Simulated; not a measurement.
# Timings for AlCl4: PBE, PBE0 and more

AlCl4 has 5 atoms, and is taken here as neutral and with spin multiplicity 2. A run at the PBE0-D4/def2-TZVPD level (227 basis functions) finished in 63 s, on 4 threads of an Arm Neoverse N1, building on an earlier run. Every run below took under five minutes.

Neighbour distances: Al–Cl 2.17 Å. Single points, run with an electronic-structure code. Settings: def2-TZVPD (227 functions); unrestricted; no search from other starts; started from an earlier run. Each run used 4 threads of an Arm Neoverse N1.

| Method | Energy (hartree) | Wall time |
| --- | --- | --- |
| PBE-D4 | −2082.60457 | 19 s |
| r²SCAN-D4 | −2083.33946 | 45 s |
| PBE0-D4 | −2082.75433 | 63 s |

No ratio to PBE-D4 is drawn for r²SCAN-D4 or PBE0-D4, because of a start from an earlier run.

The PBE0-D4 run was launched with `dft run in.yaml --threads 4 --pin off --events-out ev --progress --plain --max-ram 3916MiB`.

Each time is the wall time of a single run on a shared host, where other jobs can slow it. The program was a development build of December 2026, and later builds may differ in speed. The results hold for the settings shown, and need not be converged.
